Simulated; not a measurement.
# Si2H3OF at 6 levels of theory: results, times and hardware

Si2H3OF (SMILES F[SiH]1O[SiH2]1) has 7 atoms, and is taken here as neutral and with spin multiplicity 1. A run at the CCSD(T)/def2-TZVPP level (188 basis functions) finished in 50 s, on 2 threads of an Arm Neoverse V1.

Neighbour distances: Si–Si 2.19 Å, Si–F 1.59 Å, Si–O 1.67 to 1.71 Å, Si–H 1.48 Å. Single points, run with an electronic-structure code. Settings: def2-TZVPP (188 functions). Hardware for each run: 2 threads of an Arm Neoverse V1.
- PBE-D4: 2.4 s; energy −755.57329 hartree
- r²SCAN-D4: 4.1 s; energy −755.91698 hartree
- B3LYP-D4: 2.9 s; energy −756.09387 hartree
- PBE0-D4: 3.1 s; energy −755.62583 hartree, HOMO–LUMO gap 6.19 eV
- ωB97M-V: 9.5 s; energy −755.95628 hartree
- CCSD(T) (12 frozen orbitals): 50 s; energy −754.87387 hartree, correlation energy −0.76916 hartree

With matching settings and hardware, r²SCAN-D4 took about 1.7 times as long as PBE-D4, ωB97M-V about 3.9 times and CCSD(T) about 20 times.

The CCSD(T) run was launched with `dft run in.yaml --threads 2 --pin off --events-out ev --progress --plain --max-ram 4352MiB`.

Times are wall-clock times, each measured once on a host shared with other jobs, which makes it rough. The times of the program are those of a development build of December 2026. Unless noted, its times include a search for a lower state from other starts. Results belong to these settings; their convergence is not shown here.
